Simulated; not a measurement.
# Ca2Mg5Si8H2O24 at 3 levels of theory: results, times and hardware

The system is a periodic cell of composition Ca2Mg5Si8H2O24. A run at the r²SCAN level (41 atoms, 3×3×5 k mesh) finished in 54 s, on 4 threads of an Intel Xeon 6975P-C (Granite Rapids).

Starting cell: 41 atoms, space group C2/m, edges of 10.276, 10.276 and 5.275 Å, angles of 97°, 97° and 122.8°, 11.04 Å³ per atom. Relaxations of cell and atoms, computed with an electronic-structure code. Settings: plane waves to 420 eV with PAW; a 4×4×4 k mesh; no spin polarisation. Each run used 8 threads of an Intel Xeon Platinum 8488C (Sapphire Rapids).

| Method | Relaxed volume (Å³/atom) | Gap (eV) | Wall time |
| --- | --- | --- | --- |
| LDA | 10.71 | 5.05 | 98 s |
| PBEsol | 11.12 | 4.95 | 1.9 min |

No cost ratio is given, because of possibly different numbers of steps.

Cell: 41 atoms, space group C2/m, edges of 10.276, 10.276 and 5.275 Å, angles of 97°, 97° and 122.8°, 11.04 Å³ per atom. Single point with forces, stress, populations, fields on a grid and field gradients, computed with an electronic-structure code. Settings: plane waves to 500 eV with PAW; a 3×3×5 k mesh; no spin polarisation. r²SCAN took 54 s on 4 threads of an Intel Xeon 6975P-C (Granite Rapids). Result: gap 5.74 eV, pressure −1.9 GPa, largest force 0.396 eV/Å.

The r²SCAN run was launched with `dft run input.yaml --threads 4 --pin off --max-ram 8192MiB --backend cpu --events-out ev --progress --plain --runs-dir out`.

Each time is the wall time of a single run on a host shared with other jobs, which makes it rough. The times of the program are those of a development build of December 2026. Gaps are read on the k mesh, which can miss the band edges. The results hold for the settings shown, and need not be converged.
